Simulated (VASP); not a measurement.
# How long does r²SCAN take for UBi?

The system is a crystal of composition UBi. A run at the r²SCAN level (2 atoms, 10×10×10 k mesh) needed 21 min in VASP, with 1 MPI rank on an Intel Xeon Platinum 8375C (Ice Lake).

Cell: 2 atoms, space group Fm-3m, edges of 4.500 Å, angles of 60°, 32.22 Å³ per atom. Single points with populations, run with VASP 6.6.1. Settings: a 10×10×10 k mesh; spin-polarised.
- LDA (plane waves to 500 eV with PAW (Bi_d, U)): 2.2 min with 1 MPI rank on an Intel Xeon Platinum 8259CL (Cascade Lake); no gap, pressure −5.2 GPa, net moment 2.76 μB
- PBEsol (plane waves to 500 eV with PAW (Bi_d, U)): 2.5 min with 1 MPI rank on an Intel Xeon Platinum 8259CL (Cascade Lake); no gap, pressure −3.8 GPa, net moment 2.82 μB
- r²SCAN (plane waves to 800 eV with PAW (Bi_d, U); also fields on a grid): 21 min with 1 MPI rank on an Intel Xeon Platinum 8375C (Ice Lake); no gap, pressure 3.8 GPa, net moment 2.90 μB

No ratio to LDA is drawn for r²SCAN, since the runs differ in hardware and settings. The time of r²SCAN includes a first step with PBE, which took 7.1 min.

Each step of the r²SCAN run was launched with `mpirun -np 1 vasp_std > vasp.out`.

Times are wall-clock times, each measured once on a shared host, where other jobs can slow it. Some runs may not have reached the lowest state. Results belong to these settings; their convergence is not shown here.
